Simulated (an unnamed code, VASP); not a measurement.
# The cost of calculations on B9N9H2

The system is a slab of composition B9N9H2. A relaxation of the atoms at the r²SCAN-D3(BJ) level (20 atoms, 2×2×1 k mesh) needed 4.3 min in the unnamed code, on 2 threads of an Intel Xeon Platinum 8488C (Sapphire Rapids).

Starting cell: 20 atoms, edges of 7.530, 7.530 and 11.000 Å, angles of 90°, 90° and 120°. Relaxation of the atoms, run with the unnamed code. Settings: plane waves to 500 eV with PAW; a 2×2×1 k mesh; no spin polarisation. r²SCAN-D3(BJ) took 4.3 min on 2 threads of an Intel Xeon Platinum 8488C (Sapphire Rapids). Result: gap 3.75 eV.

Another structure of this composition, at the start: 20 atoms, edges of 7.530, 7.530 and 12.000 Å, angles of 90°, 90° and 120°. Relaxation of the atoms, computed with VASP 6.6.1. Settings: plane waves to 520 eV with PAW (B, H, N); a 2×2×1 k mesh; no spin polarisation; PBEsol. Result: gap 3.49 eV.

The r²SCAN-D3(BJ) run was launched with `dft run input.yaml --threads 2 --pin off --max-ram 5120MiB --backend cpu --events-out ev --progress --plain --runs-dir out`.

Each time is the wall time of a single run on a host shared with other jobs, which makes it rough. The times of the unnamed code are those of a development build of December 2026. Gaps lie between the cell's highest filled and lowest empty level on the k mesh. Results belong to these settings; their convergence is not shown here.
